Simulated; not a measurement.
# What PBE and PBE0 cost for C8H15NSi

C8H15NSi has 25 atoms, and is taken here as neutral and with spin multiplicity 3, which need not be its ground state. A run at the PBE0-D4/def2-TZVP level (406 basis functions) took 10 s, on one NVIDIA H100 GPU and 2 threads of an AMD EPYC 7R13 (Zen 3).

Neighbour distances include: Si–N 1.76 Å, Si–C 1.88 Å, C–N 1.45 Å, C–C 1.35 Å. Single points, computed with an electronic-structure code. Settings: def2-TZVP (406 functions); unrestricted; no search from other starts; density fitting. Each run used one NVIDIA H100 GPU and 2 threads of an AMD EPYC 7R13 (Zen 3).

| Method | Energy (hartree) | Wall time | Notes |
| --- | --- | --- | --- |
| PBE-D4 | −657.45426 | 7.0 s | started from an earlier run |
| r²SCAN-D4 | −657.83761 | 5.5 s | started from an earlier run |
| PBE0-D4 | −657.51998 | 10 s |  |

No ratio to PBE-D4 is drawn for r²SCAN-D4 or PBE0-D4, because of different settings or a start from an earlier run.

The PBE0-D4 run was launched with `dft run in.yaml --threads 2 --pin off --events-out ev --progress --plain --max-ram 22528MiB --backend cuda --devices 0, --max-vram 18GiB`.

Times are wall-clock times, each measured once on a host shared with other jobs, which makes it rough. Other jobs may have used the GPU too. The program was a development build of December 2026, and later builds may differ in speed. Results belong to these settings; their convergence is not shown here.
